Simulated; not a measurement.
# NaZn47O47: results and run times by method

The system is a supercell of composition NaZn47O47 with a charge of +1 per cell. A run at the HSE06 level (95 atoms, 1×1×1 shifted k mesh) took 36 s, on one NVIDIA GB200 GPU and 8 threads of an Arm Neoverse V2. Every run below took under a minute.

Cell: 95 atoms, edges of 9.690, 11.189 and 10.429 Å, angles of 90°, 11.90 Å³ per atom. Single point with forces, populations and analysis of states, computed with an electronic-structure code. Settings: plane waves to 420 eV with PAW; a 1×1×1 shifted k mesh; no spin polarisation; symmetry off. HSE06 took 36 s on one NVIDIA GB200 GPU and 8 threads of an Arm Neoverse V2. Result: gap 3.30 eV, largest force 0.126 eV/Å.

Starting cell: 95 atoms, edges of 9.690, 11.189 and 10.429 Å, angles of 90°, 11.90 Å³ per atom. Its atoms' positions may differ from those above. Relaxation of the atoms, run with an electronic-structure code. Further output: populations. Settings: plane waves to 420 eV with PAW; a 1×1×1 shifted k mesh; no spin polarisation; symmetry off. PBEsol took 6.3 s on one NVIDIA GB200 GPU and 8 threads of an Arm Neoverse V2. Result: gap 1.66 eV.

The HSE06 run was launched with `dft run in.yaml --threads 8 --pin off --max-ram 118750MiB --runs-dir r --events-out ev --progress --plain --backend cuda --devices 0, --max-vram 170GiB`.

Times are wall-clock times, each measured once on a shared host, where other jobs can slow it. Other jobs may have used the GPU too. The program was a development build of December 2026, and later builds may differ in speed. Gaps lie between the cell's highest filled and lowest empty level on the k mesh. Results belong to these settings; their convergence is not shown here.
